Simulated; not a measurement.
What HF and r²SCAN cost for C2H7LiO2Sn

C2H7LiO2Sn has 13 atoms, and is taken here as neutral and with spin multiplicity 1. A run at the r²SCAN-D4/def2-SVP level (126 basis functions) took 8.2 s, on 2 threads of an Intel Xeon at 2.5 GHz (Skylake/Cascade Lake).

Neighbour distances include: Sn–O 2.30 Å, Li–Sn 2.88 Å, C–O 1.35 to 1.42 Å, Li–O 1.78 Å. Single points, run with an electronic-structure code. Each one ran with 2 threads of an Intel Xeon at 2.5 GHz (Skylake/Cascade Lake).

Method     Basis                     Energy (hartree)  Wall time  Notes
r²SCAN-D4  def2-SVP (126 functions)  −452.42707        8.2 s      no search from other starts; core potential
HF         STO-3G (59 functions)     −6197.14704       3.0 s

No cost ratio is given, since the runs differ in settings.

The r²SCAN-D4/def2-SVP run was launched with:
    dft run input.yaml --threads 2 --pin off --max-ram 4350MiB --events-out events.jsonl --progress --plain --runs-dir runs

Times are wall-clock times, each measured once on a host shared with other jobs, which makes it rough. The times of the program are those of a development build of December 2026. Unless noted, its times include a search for a lower state from other starts. The results hold for the settings shown, and need not be converged.
